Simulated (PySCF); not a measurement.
# How long does B3LYP take for C3H5BOS?

C3H5BOS (SMILES C#CB(O)SC) has 11 atoms, and is taken here as neutral and with spin multiplicity 1. An NMR calculation at the B3LYP/pcSseg-2 level (293 basis functions) needed 46 s in PySCF, on 1 thread of an Intel Xeon Platinum 8259CL (Cascade Lake).

Neighbour distances include: C–S 1.82 Å, B–S 1.81 Å, B–O 1.35 Å, C–C 1.22 Å. NMR calculations, run with PySCF 2.14.0 (with in-house routines). Settings: pcSseg-2 (293 functions); density fitting. Each one ran with 1 thread of an Intel Xeon Platinum 8259CL (Cascade Lake).
- BLYP: 69 s; mean C shielding 107.9 ppm, mean H shielding 28.65 ppm, HOMO–LUMO gap 4.30 eV
- PBE: 79 s; mean C shielding 111.0 ppm, mean H shielding 28.44 ppm, HOMO–LUMO gap 4.30 eV
- B3LYP: 46 s; mean C shielding 111.4 ppm, mean H shielding 28.70 ppm, HOMO–LUMO gap 5.94 eV
- CAM-B3LYP: 65 s; mean C shielding 113.7 ppm, mean H shielding 28.66 ppm, HOMO–LUMO gap 8.76 eV
- PBE0: 51 s; mean C shielding 115.1 ppm, mean H shielding 28.55 ppm, HOMO–LUMO gap 6.36 eV

With matching settings and hardware, PBE0 took about 0.65 times as long as PBE. A ratio under one can come from fewer iterations or a quieter host.

Each time is the wall time of a single run on a shared host, where other jobs can slow it. The results hold for the settings shown, and need not be converged.
